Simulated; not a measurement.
# What LDA and HSE06 cost for GaSb

The system is a periodic cell of composition GaSb. A run at the HSE06 level (32 atoms, 1×1×1 shifted k mesh) took 38 s, on one NVIDIA H100 GPU and 2 threads of an AMD EPYC 7R13 (Zen 3).

Cell: 32 atoms, space group F-43m, edges of 10.622 Å, angles of 109.5°, 28.83 Å³ per atom. Single points with forces and stress, run with an electronic-structure code. Settings: a 1×1×1 shifted k mesh; no spin polarisation. Each one ran with one NVIDIA H100 GPU and 2 threads of an AMD EPYC 7R13 (Zen 3).
- LDA (plane waves to 420 eV with PAW (an earlier set)): 3.0 s; gap 1.35 eV, pressure −1.9 GPa
- PBEsol (plane waves to 420 eV with PAW (an earlier set)): 2.2 s; gap 1.43 eV, pressure −0.3 GPa
- r²SCAN (plane waves to 500 eV with PAW (an earlier set)): 2.8 s; gap 1.81 eV, pressure 0.2 GPa
- HSE06 (plane waves to 420 eV with PAW (an earlier set)): 38 s; pressure 0.4 GPa

No ratio to LDA is drawn for r²SCAN or HSE06, because of different settings or a GPU on a shared host. At one k point in this cell, the results of HSE06 may be off.

Each time is the wall time of a single run on a host shared with other jobs, which makes it rough. Other jobs may have used the GPU too. The times of the program are those of a development build of December 2026. Gaps are read on the k mesh, which can miss the band edges. The 1×1×1 mesh is coarse, and a denser one would cost more. Results belong to these settings; their convergence is not shown here.
